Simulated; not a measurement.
The cost of calculations on C2H4ClGe

C2H4ClGe (SMILES [CH]=[CH][GeH2][Cl]) has 8 atoms, and is taken here as neutral and with spin multiplicity 2. A run at the CCSD(T)/def2-TZVPP level (208 basis functions) finished in 6.5 min, on 4 threads of an Arm Neoverse V1.

Neighbour distances include: Ge–Cl 2.16 Å, Ge–C 1.95 Å, C–C 1.30 Å, Ge–H 1.53 to 1.54 Å. Single points, run with an electronic-structure code. Each run used 4 threads of an Arm Neoverse V1.

Method      Basis                        Energy (hartree)  Correlation energy (hartree)  Dipole (D)  Wall time  Notes
BLYP-D4     def2-TZVPP (208 functions)   −2615.82980       –                             –           3.1 s      unrestricted
revPBE-D4   def2-TZVPP (208 functions)   −2615.55240       –                             –           2.9 s      unrestricted
B97M-V      def2-TZVPP (208 functions)   −2615.29837       –                             –           14 s       unrestricted
r²SCAN-D4   def2-TZVPP (208 functions)   −2615.71797       –                             1.94        8.5 s      unrestricted; also forces
HF          aug-cc-pVDZ (145 functions)  −2612.86872       –                             –           2.4 s      restricted open-shell
HSE06-D4    def2-TZVPP (208 functions)   −2615.28231       –                             –           5.5 s      unrestricted
PBE0-D4     def2-TZVPP (208 functions)   −2615.29455       –                             –           4.9 s      unrestricted
r²SCAN0-D4  def2-TZVPP (208 functions)   −2615.68781       –                             –           9.5 s      unrestricted
B2PLYP      def2-TZVPP (208 functions)   −2615.22878       –                             –           7.5 s      16 frozen orbitals; unrestricted
MP2         def2-QZVPP (393 functions)   −2614.01751       −1.02310                      –           31 s       16 frozen orbitals; unrestricted
RPA@PBE     def2-TZVPP (208 functions)   −2614.08353       −1.21395                      –           7.0 s      16 frozen orbitals; unrestricted
CCSD(T)     def2-TZVPP (208 functions)   −2613.73989       −0.80348                      –           6.5 min    16 frozen orbitals; unrestricted

No ratio to BLYP-D4/def2-TZVPP is drawn for the higher levels, because of different settings or searches for a lower state. ⟨S²⟩ of the unrestricted determinant reaches 0.92, against 0.75 for a pure spin state.

The CCSD(T)/def2-TZVPP run was launched with:
    dft run in.yaml --threads 4 --pin off --events-out ev --progress --plain --max-ram 10444MiB

Each time is the wall time of a single run on a shared host, where other jobs can slow it. The times of the program are those of a development build of December 2026. Unless noted, its times include a search for a lower state from other starts. The results hold for the settings shown, and need not be converged.
